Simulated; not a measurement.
# What PBE and r²SCAN cost for Ba3Ca2Si2N6

The system is a periodic cell of composition Ba3Ca2Si2N6. A run at the r²SCAN level (26 atoms, 5×5×2 k mesh) needed 91 s, on 1 thread of an Intel Xeon 6975P-C (Granite Rapids).

Cell: 26 atoms, space group C2/c, edges of 6.132, 6.132 and 13.441 Å, angles of 99.8°, 99.8° and 68.3°, 17.67 Å³ per atom. Single points with forces, stress, populations and field gradients, computed with an electronic-structure code. Settings: a 5×5×2 k mesh; no spin polarisation. Each one ran with 1 thread of an Intel Xeon 6975P-C (Granite Rapids).
- PBE (plane waves to 420 eV with PAW; also fields on a grid): 52 s; gap 1.59 eV, pressure −0.8 GPa, largest force 0.142 eV/Å
- r²SCAN (plane waves to 500 eV with PAW): 91 s; gap 1.92 eV, pressure −2.6 GPa, largest force 0.314 eV/Å

No ratio is drawn from the two times, since the runs differ in settings.

The r²SCAN run was launched with `dft run input.yaml --threads 1 --pin off --max-ram 2560MiB --backend cpu --events-out ev --progress --plain --runs-dir out`.

Times are wall-clock times, each measured once on a host shared with other jobs, which makes it rough. The times of the program are those of a development build of December 2026. Gaps are read on the k mesh, which can miss the band edges. Results belong to these settings; their convergence is not shown here.
